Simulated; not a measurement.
How long does PBE0 take for Mg4Se4?

Mg4Se4 has 8 atoms, and is taken here with a charge of −1 and with spin multiplicity 2. A run at the PBE0-D4/def2-SVP level (200 basis functions) took 18 s, on 4 threads of an Arm Neoverse V2.

Neighbour distances: Mg–Se 2.59 Å, Mg–Mg 3.04 to 3.05 Å. Single points, computed with an electronic-structure code. Settings: def2-SVP (200 functions); unrestricted; no search from other starts. Each one ran with 4 threads of an Arm Neoverse V2.

Method   Energy (hartree)  Wall time  Notes
PBE-D4   −10403.69084      11 s       started from an earlier run
HF       −10396.84249      17 s       started from an earlier run
PBE0-D4  −10404.07635      18 s

No ratio to PBE-D4 is drawn for PBE0-D4, since the runs differ in settings. The highest filled level lies above zero in at least one run, where the extra charge is then held only by the finite basis.

The PBE0-D4 run was launched with:
    dft run in.yaml --threads 4 --pin off --events-out ev --progress --plain --max-ram 4787MiB

Each time is the wall time of a single run on a host shared with other jobs, which makes it rough. The times of the program are those of a development build of December 2026. Results belong to these settings; their convergence is not shown here.
